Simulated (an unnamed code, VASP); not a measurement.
# InGa5As5P: results and run times by method

The system is an interface cell of composition InGa5As5P. A run at the HSE06 level (12 atoms, 4×4×1 k mesh) took 15 s in the unnamed code, on one NVIDIA GB300 GPU and 8 threads of an Arm Neoverse V2.

Cell: 12 atoms, edges of 4.002, 4.002 and 17.176 Å, angles of 90°. Single point with forces, populations and analysis of states, run with the unnamed code. Settings: plane waves to 420 eV with PAW; a 4×4×1 k mesh; no spin polarisation. HSE06 took 15 s on one NVIDIA GB300 GPU and 8 threads of an Arm Neoverse V2. Result: gap 1.33 eV, largest force 0.029 eV/Å.

The cell is the same as above. Single point with forces, stress and fields on a grid, run with VASP 6.6.1. Settings: plane waves to 400 eV with PAW (As, Ga_d, In_d, P); a 6×6×1 k mesh; no spin polarisation. PBEsol result: gap 0.38 eV, largest force 0.020 eV/Å.

Each time is the wall time of a single run on a host shared with other jobs, which makes it rough. Other jobs may have used the GPU too. The unnamed code was a development build of December 2026, and later builds may differ in speed. Gaps lie between the cell's highest filled and lowest empty level on the k mesh. The results hold for the settings shown, and need not be converged.
